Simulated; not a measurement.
# C4H7F2N at 2 levels of theory: results, times and hardware

C4H7F2N (SMILES FC(F)CC1CN1) has 14 atoms, and is taken here as neutral and with spin multiplicity 1. A run at the r²SCAN-D4/def2-SVP level (133 basis functions) needed 1.4 s, on 4 threads of an Arm Neoverse V2. Every run below took under ten seconds.

Neighbour distances include: C–F 1.36 Å, C–N 1.44 Å, C–C 1.48 to 1.52 Å, N–H 1.01 Å. Single points, run with an electronic-structure code. Each one ran with 4 threads of an Arm Neoverse V2.

| Method | Basis | Energy (hartree) | Wall time | Notes |
| --- | --- | --- | --- | --- |
| r²SCAN-D4 | def2-SVP (133 functions) | −410.51584 | 1.4 s | no search from other starts |
| HF | STO-3G (42 functions) | −403.46669 | 0.14 s |  |

No cost ratio is given, since the runs differ in settings.

The r²SCAN-D4/def2-SVP run was launched with `dft run input.yaml --threads 4 --pin off --max-ram 7830MiB --events-out events.jsonl --progress --plain --runs-dir runs`.

Each time is the wall time of a single run on a shared host, where other jobs can slow it. The times of the program are those of a development build of December 2026. Unless noted, its times include a search for a lower state from other starts. Results belong to these settings; their convergence is not shown here.
